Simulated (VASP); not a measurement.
# CsCl: results and run times by method

The system is CsCl in a periodic box. A run at the B3LYP-D3(BJ) level (2 atoms, 1×1×1 k mesh) finished in 4.8 min in VASP, with 1 MPI rank on an Intel Xeon Platinum 8488C (Sapphire Rapids). Every run below took under ten minutes.

Cell: 2 atoms, edges of 9.000, 9.000 and 12.000 Å, angles of 90°. Single points with forces and stress, run with VASP 6.6.1. Settings: plane waves to 520 eV with PAW (Cl, Cs_sv); a 1×1×1 k mesh; no spin polarisation. Each one ran with 1 MPI rank on an Intel Xeon Platinum 8488C (Sapphire Rapids).

| Method | Gap (eV) | Largest force (eV/Å) | Wall time | Notes |
| --- | --- | --- | --- | --- |
| PBE | 3.19 | 0.053 | 1.7 min |  |
| TPSS | 3.36 | 0.087 | 4.3 min |  |
| B3LYP-D3(BJ) | 4.47 | 0.216 | 4.8 min | PRECFOCK = Fast |

No ratio to PBE is drawn for TPSS or B3LYP-D3(BJ), since the runs differ in settings. From PBE to B3LYP-D3(BJ) the gap goes from 3.19 to 4.47 eV. The time of B3LYP-D3(BJ) includes a first step with PBE, which took 46 s.

Each step of the B3LYP-D3(BJ) run was launched with `mpirun -np 1 vasp_gam > vasp.out`.

Times are wall-clock times, each measured once on a shared host, where other jobs can slow it. Gaps lie between the cell's highest filled and lowest empty level on the k mesh. The results hold for the settings shown, and need not be converged.
